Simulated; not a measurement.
# Timings for B2HCl5: PBE, CCSD(T) and more

B2HCl5 has 8 atoms, and is taken here as neutral and with spin multiplicity 1. A run at the CCSD(T)/def2-TZVPP level (286 basis functions) needed 4.8 min, on 8 threads of an Intel Xeon at 2.5 GHz.

Neighbour distances: B–Cl 1.76 to 1.95 Å, B–H 1.34 Å. The geometry need not be a minimum. Single points, run with an electronic-structure code. Each run used 8 threads of an Intel Xeon at 2.5 GHz.

| Method | Basis | Energy (hartree) | Correlation energy (hartree) | HOMO–LUMO gap (eV) | Wall time | Notes |
| --- | --- | --- | --- | --- | --- | --- |
| LDA | def2-TZVPP (286 functions) | −2343.59770 | – | – | 3.2 s |  |
| PBE-D4 | def2-TZVPP (286 functions) | −2350.56311 | – | – | 4.2 s |  |
| B97M-V | def2-TZVPP (286 functions) | −2350.99534 | – | – | 10 s |  |
| r²SCAN-D4 | def2-TZVPP (286 functions) | −2351.38967 | – | – | 7.0 s |  |
| HF | STO-3G (56 functions) | −2322.36187 | – | – | 0.76 s |  |
| B3LYP-D4 | def2-TZVPP (286 functions) | −2351.65404 | – | – | 7.0 s |  |
| PBE0-D4 | def2-TZVPP (286 functions) | −2350.75495 | – | 8.32 | 7.5 s |  |
| ωB97M-V | def2-TZVPP (286 functions) | −2351.43799 | – | – | 14 s |  |
| PBE-QIDH | def2-TZVPP (286 functions) | −2350.32208 | – | – | 12 s | 27 frozen orbitals |
| MP2 | def2-QZVPP (494 functions) | −2349.03307 | −1.29035 | – | 43 s | 27 frozen orbitals |
| RPA@PBE | def2-TZVPP (286 functions) | −2349.50608 | −1.91040 | – | 9.5 s | 27 frozen orbitals |
| CCSD(T) | def2-TZVPP (286 functions) | −2348.98815 | −1.31011 | – | 4.8 min | 27 frozen orbitals |

With matching settings and hardware, PBE-QIDH/def2-TZVPP took about 2.7 times as long as PBE-D4/def2-TZVPP, RPA@PBE/def2-TZVPP about 2.3 times and CCSD(T)/def2-TZVPP about 68 times. No ratio to PBE-D4/def2-TZVPP is drawn for MP2/def2-QZVPP, since the runs differ in settings.

The CCSD(T)/def2-TZVPP run was launched with `dft run in.yaml --threads 8 --pin off --events-out ev --progress --plain --max-ram 19148MiB`.

Each time is the wall time of a single run on a shared host, where other jobs can slow it. The program was a development build of December 2026, and later builds may differ in speed. Unless noted, its times include a search for a lower state from other starts. Results belong to these settings; their convergence is not shown here.
